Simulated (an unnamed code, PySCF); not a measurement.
# How long does PBE0 take for C9H14O?

C9H14O (SMILES CC1(C)C2CCC(=O)C1C2) has 24 atoms, and is taken here as neutral and with spin multiplicity 1. An NMR calculation at the PBE0/pcSseg-1 level (240 basis functions) took 43 s in PySCF, on 1 thread of an Arm Neoverse V2.

Neighbour distances: C–O 1.21 Å, C–C 1.51 to 1.57 Å, C–H 1.10 Å. NMR calculations, run with PySCF 2.14.0 (with in-house routines). Settings: pcSseg-1 (240 functions); density fitting. Hardware for each run: 1 thread of an Arm Neoverse V2.

| Method | Mean C shielding (ppm) | Mean H shielding (ppm) | HOMO–LUMO gap (eV) | Wall time | Notes |
| --- | --- | --- | --- | --- | --- |
| CAM-B3LYP | 127.2 | 29.77 | 9.35 | 57 s |  |
| PBE0 | 128.7 | 29.59 | 6.76 | 43 s | continuum solvent, water |

No cost ratio is given, since the runs differ in settings.

Neighbour distances at the start: C–O 1.21 Å, C–C 1.50 to 1.56 Å, C–H 1.08 to 1.09 Å. Geometry optimisation, computed with the unnamed code. Settings: def2-SVP (210 functions), PBE-D4. Result: energy −425.75235 hartree, dipole 2.93 D.

Each time is the wall time of a single run on a host shared with other jobs, which makes it rough. Results belong to these settings; their convergence is not shown here.
